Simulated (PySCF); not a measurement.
# Timings for C6H11NSi: WP04 and B3LYP

C6H11NSi (SMILES N#CC1CC[SiH2]CC1) has 19 atoms, and is taken here as neutral and with spin multiplicity 1. A run at the B3LYP/def2-SVP level (171 basis functions) finished in 18 s in PySCF, on 1 thread of an Intel Xeon Platinum 8259CL (Cascade Lake). Every run below took under a minute.

Neighbour distances include: Si–C 1.90 Å, C–N 1.14 Å, C–C 1.44 to 1.54 Å, Si–H 1.46 to 1.47 Å. NMR calculation, run with PySCF 2.14.0 (with in-house routines). Settings: pcSseg-1 (198 functions); density fitting; continuum solvent, water. WP04 took 41 s on 1 thread of an Intel Xeon Platinum 8259CL (Cascade Lake). Result: mean C shielding 134.3 ppm, mean H shielding 29.95 ppm, HOMO–LUMO gap 7.74 eV.

The geometry is the same as above. Single point, run with PySCF 2.14.0 (with in-house routines). Settings: def2-SVP (171 functions); density fitting; continuum solvent, water. B3LYP took 18 s on 1 thread of an Intel Xeon Platinum 8259CL (Cascade Lake). Result: energy −579.22331 hartree, HOMO–LUMO gap 8.34 eV, dipole 4.53 D.

Times are wall-clock times, each measured once on a host shared with other jobs, which makes it rough. The results hold for the settings shown, and need not be converged.
